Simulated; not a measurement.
# Timings for CH5BGeZn: HF and r²SCAN

CH5BGeZn has 9 atoms, and is taken here as neutral and with spin multiplicity 1. A run at the r²SCAN-D4/def2-SVP level (116 basis functions) finished in 2.6 s, on 2 threads of an Arm Neoverse V1.

Neighbour distances include: Zn–Ge 2.33 Å, B–Ge 2.08 Å, Zn–B 2.37 Å, B–C 1.58 Å. Single points, run with an electronic-structure code. Hardware for each run: 2 threads of an Arm Neoverse V1.

| Method | Basis | Energy (hartree) | Wall time | Notes |
| --- | --- | --- | --- | --- |
| r²SCAN-D4 | def2-SVP (116 functions) | −3921.67529 | 2.6 s | no search from other starts |
| HF | STO-3G (51 functions) | −3873.64730 | 3.6 s |  |

No cost ratio is given, since the runs differ in settings.

The r²SCAN-D4/def2-SVP run was launched with `dft run input.yaml --threads 2 --pin off --max-ram 4350MiB --events-out events.jsonl --progress --plain --runs-dir runs`.

Times are wall-clock times, each measured once on a shared host, where other jobs can slow it. The program was a development build of December 2026, and later builds may differ in speed. Unless noted, its times include a search for a lower state from other starts. The results hold for the settings shown, and need not be converged.
